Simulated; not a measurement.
# BPHCl: results and run times by method

BPHCl has 4 atoms, and is taken here with a charge of +1 and with spin multiplicity 2. A run at the CCSDT(Q)/cc-pVDZ level (55 basis functions) took 2.7 min, on 1 thread of an Arm Neoverse V1. Every run below took under five minutes.

Neighbour distances: B–Cl 1.69 Å, B–P 1.71 Å, P–H 1.48 Å. Single points, run with an electronic-structure code. Each run used 1 thread of an Arm Neoverse V1.

| Method | Basis | Energy (hartree) | Correlation energy (hartree) | Wall time | Notes |
| --- | --- | --- | --- | --- | --- |
| BLYP | cc-pVDZ (55 functions) | −826.65330 | – | 1.6 s | unrestricted |
| PBE | cc-pVDZ (55 functions) | −826.28040 | – | 1.8 s | unrestricted |
| r²SCAN | cc-pVDZ (55 functions) | −826.59226 | – | 4.1 s | unrestricted |
| HF | cc-pVDZ (55 functions) | −825.19996 | – | 0.75 s | unrestricted |
| B3LYP | cc-pVDZ (55 functions) | −826.69824 | – | 2.3 s | unrestricted |
| PBE0 | cc-pVDZ (55 functions) | −826.34897 | – | 2.5 s | unrestricted |
| ωB97M-V | cc-pVDZ (55 functions) | −826.61156 | – | 9.5 s | unrestricted |
| B2PLYP | cc-pVDZ (55 functions) | −826.35896 | – | 2.6 s | 11 frozen orbitals; unrestricted |
| RPA@PBE | cc-pVDZ (55 functions) | −825.69372 | −0.52298 | 2.0 s | 11 frozen orbitals; unrestricted |
| CCSD(T) | cc-pVDZ (55 functions) | −825.54645 | −0.34649 | 4.3 s | 11 frozen orbitals; unrestricted |
| CCSDT | STO-3G (24 functions) | −816.29759 | −0.11896 | 1.0 s | 11 frozen orbitals; restricted open-shell |
| CCSDT(Q) | cc-pVDZ (55 functions) | −825.54868 | −0.34872 | 2.7 min | 11 frozen orbitals; unrestricted |

No ratio to PBE/cc-pVDZ is drawn for the higher levels, because of different settings or searches for a lower state. CCSDT(Q)/cc-pVDZ lies 2.23 millihartree below CCSD(T)/cc-pVDZ.

The CCSDT(Q)/cc-pVDZ run was launched with `dft run in.yaml --threads 1 --pin off --events-out ev --progress --plain --max-ram 2393MiB`.

Each time is the wall time of a single run on a shared host, where other jobs can slow it. The times of the program are those of a development build of December 2026. Unless noted, its times include a search for a lower state from other starts. Results belong to these settings; their convergence is not shown here.
